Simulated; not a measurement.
CH8GaNSi: results and run times by method

CH8GaNSi has 12 atoms, and is taken here as neutral and with spin multiplicity 1. A run at the CCSD(T)/def2-TZVPP level (264 basis functions) took 3.7 min, on 4 threads of an Arm Neoverse V1. Every run below took under five minutes.

Neighbour distances include: Ga–N 2.12 Å, Ga–C 1.99 Å, Si–C 1.85 Å, C–N 1.51 Å. Single points, computed with an electronic-structure code. Hardware for each run: 4 threads of an Arm Neoverse V1.

Method      Basis                       Energy (hartree)  Correlation energy (hartree)  HOMO–LUMO gap (eV)  Dipole (D)  Wall time  Notes
BLYP-D4     def2-TZVPP (264 functions)  −2312.06601       –                             4.35                –           2.6 s
revPBE-D4   def2-TZVPP (264 functions)  −2311.82814       –                             4.47                –           2.6 s
B97M-V      def2-TZVPP (264 functions)  −2311.58567       –                             4.83                –           11 s
r²SCAN-D4   def2-TZVPP (264 functions)  −2311.94135       –                             5.03                2.61        6.5 s      also forces
HSE06-D4    def2-TZVPP (264 functions)  −2311.53478       –                             5.59                –           4.6 s
PBE0-D4     def2-TZVPP (264 functions)  −2311.54859       –                             6.35                –           4.0 s
r²SCANh-D4  def2-TZVPP (264 functions)  −2311.92474       –                             5.71                –           7.0 s
B2PLYP      def2-TZVPP (264 functions)  −2311.45900       –                             –                   –           7.0 s      16 frozen orbitals
MP2         def2-QZVPP (513 functions)  −2310.26828       −1.04476                      –                   –           33 s       16 frozen orbitals
RPA@PBE     def2-TZVPP (264 functions)  −2310.38659       −1.28672                      –                   –           6.5 s      16 frozen orbitals
CCSD(T)     def2-TZVPP (264 functions)  −2310.00366       −0.83414                      –                   –           3.7 min    16 frozen orbitals

With matching settings and hardware, B2PLYP/def2-TZVPP took about 2.7 times as long as BLYP-D4/def2-TZVPP, RPA@PBE/def2-TZVPP about 2.5 times and CCSD(T)/def2-TZVPP about 85 times. No ratio to BLYP-D4/def2-TZVPP is drawn for r²SCAN-D4/def2-TZVPP or MP2/def2-QZVPP, since the runs differ in settings.

The CCSD(T)/def2-TZVPP run was launched with:
    dft run in.yaml --threads 4 --pin off --events-out ev --progress --plain --max-ram 10444MiB

Each time is the wall time of a single run on a shared host, where other jobs can slow it. The times of the program are those of a development build of December 2026. Unless noted, its times include a search for a lower state from other starts. The results hold for the settings shown, and need not be converged.
